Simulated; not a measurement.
# The cost of calculations on AlSiH2TeF

AlSiH2TeF has 6 atoms, and is taken here as neutral and with spin multiplicity 3, which need not be its ground state. A run at the r²SCAN-D4/def2-SVP level (86 basis functions) took 17 s, on 1 thread of an Intel Xeon at 2.5 GHz (Skylake/Cascade Lake).

Neighbour distances include: Si–Te 2.59 Å, Al–Te 2.69 Å, Al–Si 2.59 Å, Al–F 1.66 Å. Single points, run with an electronic-structure code. Settings: unrestricted. Hardware for each run: 1 thread of an Intel Xeon at 2.5 GHz (Skylake/Cascade Lake).

| Method | Basis | Energy (hartree) | Wall time | Notes |
| --- | --- | --- | --- | --- |
| r²SCAN-D4 | def2-SVP (86 functions) | −900.73130 | 17 s | no search from other starts; core potential |
| HF | STO-3G (52 functions) | −7170.89216 | 12 s |  |

No ratio is drawn from the two times, since the runs differ in settings.

The r²SCAN-D4/def2-SVP run was launched with `dft run input.yaml --threads 1 --pin off --max-ram 2610MiB --events-out events.jsonl --progress --plain --runs-dir runs`.

Each time is the wall time of a single run on a shared host, where other jobs can slow it. The program was a development build of December 2026, and later builds may differ in speed. Unless noted, its times include a search for a lower state from other starts. Results belong to these settings; their convergence is not shown here.
